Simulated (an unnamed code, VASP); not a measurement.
# LuP5: results and run times by method

The system is a crystal of composition LuP5. A relaxation of cell and atoms at the r²SCAN+rVV10 level (6 atoms, 6×6×6 k mesh) took 2.0 min in the unnamed code, on 2 threads of an Arm Neoverse V1.

Starting cell: 6 atoms, space group P-62m, edges of 5.100, 5.100 and 4.101 Å, angles of 90°, 90° and 120°, 15.40 Å³ per atom. Relaxation of cell and atoms, computed with the unnamed code. Settings: plane waves to 500 eV with PAW; a 6×6×6 k mesh; no spin polarisation. r²SCAN+rVV10 took 2.0 min on 2 threads of an Arm Neoverse V1. Result: relaxed volume 16.02 Å³/atom, no gap.

The cell is the same as at the start above. Single point with forces and stress, computed with VASP 6.6.1. Settings: plane waves to 520 eV with PAW (Lu, P); a 6×6×4 k mesh; no spin polarisation; PBEsol with 1 MPI rank on an Intel Xeon 6975P-C (Granite Rapids). Result: no gap, pressure 0.2 GPa, largest force 0.008 eV/Å.

A busy host probably lengthened the run of PBEsol.

The r²SCAN+rVV10 run was launched with `dft run input.yaml --threads 2 --pin off --max-ram 2211MiB --backend cpu --events-out ev --progress --plain --runs-dir out`.

Each time is the wall time of a single run on a host shared with other jobs, which makes it rough. The times of the unnamed code are those of a development build of December 2026. Results belong to these settings; their convergence is not shown here.
